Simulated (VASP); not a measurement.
# LuSi2 at 3 levels of theory: results, times and hardware

The system is a crystal of composition LuSi2. A run at the r²SCAN level (3 atoms, 14×14×14 k mesh) took 61 min in VASP, with 1 MPI rank on an AMD EPYC (Zen 3).

Cell: 3 atoms, space group I4/mmm, edges of 5.383 Å, angles of 143.6°, 143.6° and 52.4°, 18.17 Å³ per atom. Single points with forces, stress and fields on a grid, computed with VASP 6.6.1. Settings: a 14×14×14 k mesh; no spin polarisation.

| Method | Basis | Gap (eV) | Pressure (GPa) | Largest force (eV/Å) | Wall time | Hardware |
| --- | --- | --- | --- | --- | --- | --- |
| PBE | PAW (Lu, Si), 600 eV | none | 0.1 | 0.006 | 13 min | 1 MPI rank, Intel Xeon |
| PBEsol | PAW (Lu, Si), 600 eV | none | −3.1 | 0.018 | 10 min | 1 MPI rank, Intel Xeon |
| r²SCAN | PAW (Lu, Si), 660 eV | none | −0.8 | 0.111 | 61 min | 1 MPI rank, AMD EPYC (Zen 3) |

No ratio to PBE is drawn for r²SCAN, since the runs differ in hardware and settings. The time of r²SCAN includes a first step with PBE, which took 13 min.

Each step of the r²SCAN run was launched with `mpirun -np 1 vasp_std > vasp.out`.

Times are wall-clock times, each measured once on a host shared with other jobs, which makes it rough. Results belong to these settings; their convergence is not shown here.
